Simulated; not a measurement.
# Timings for In15H2O24: PBE, HSE06 and more

The system is a supercell of composition In15H2O24 with a charge of +1 per cell. A run at the HSE06 level (41 atoms, 1×1×1 shifted k mesh) needed 9.5 min, on 8 threads of an AMD EPYC 7R43 (Zen 3), building on an earlier run. Every run below took under ten minutes.

Cell: 41 atoms, edges of 8.910 Å, angles of 109.5°, 13.28 Å³ per atom. Single points with forces, run with an electronic-structure code. Settings: a 1×1×1 shifted k mesh; spin-polarised; total moment held. Each run used 8 threads of an AMD EPYC 7R43 (Zen 3).
- PBE (plane waves to 550 eV with PAW (an earlier set)): 20 s; gap 0.04 eV, largest force 0.039 eV/Å, net moment 2.00 μB
- r²SCAN (plane waves to 500 eV with PAW (an earlier set)): 27 s; gap 0.10 eV, largest force 0.413 eV/Å, net moment 2.00 μB
- HSE06 (plane waves to 420 eV with PAW (an earlier set); started from an earlier run; also populations, field gradients and analysis of states): 9.5 min; gap 0.76 eV, largest force 1.385 eV/Å, net moment 2.00 μB

No ratio to PBE is drawn for r²SCAN or HSE06, since the runs differ in settings. At one k point in this cell, the results of HSE06 may be off.

The HSE06 run was launched with `dft run input.yaml --threads 8 --pin off --max-ram 18841MiB --backend cpu --events-out ev --progress --plain --runs-dir out`.

Times are wall-clock times, each measured once on a shared host, where other jobs can slow it. The program was a development build of December 2026, and later builds may differ in speed. With spin, its times can include a search for a lower state. Gaps lie between the cell's highest filled and lowest empty level on the k mesh. The 1×1×1 mesh is coarse, and a denser one would cost more. Results belong to these settings; their convergence is not shown here.
